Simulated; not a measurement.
# What PBE and PBE0 cost for Al13As13H30

Al13As13H30 has 56 atoms, and is taken here as neutral and with spin multiplicity 3, which need not be its ground state. A run at the PBE0-D4/def2-TZVP level (1285 basis functions) needed 82 s, on one NVIDIA H100 GPU and 11 threads of an AMD EPYC 7R13 (Zen 3). Every run below took under five minutes.

Neighbour distances: Al–As 2.43 to 2.53 Å, As–H 1.51 Å, Al–H 1.59 to 1.60 Å. Single points, computed with an electronic-structure code. Settings: def2-TZVP (1285 functions); unrestricted; no search from other starts; density fitting. Each one ran with one NVIDIA H100 GPU and 11 threads of an AMD EPYC 7R13 (Zen 3).

| Method | Energy (hartree) | Wall time | Notes |
| --- | --- | --- | --- |
| PBE-D4 | −32230.77897 | 37 s | started from an earlier run |
| PBE0-D4 | −32231.95692 | 82 s |  |

No ratio is drawn from the two times, since the runs differ in settings.

The PBE0-D4 run was launched with `dft run in.yaml --threads 11 --pin off --events-out ev --progress --plain --max-ram 174080MiB --backend cuda --devices 0, --max-vram 75GiB`.

Each time is the wall time of a single run on a host shared with other jobs, which makes it rough. The program was a development build of December 2026, and later builds may differ in speed. Results belong to these settings; their convergence is not shown here.
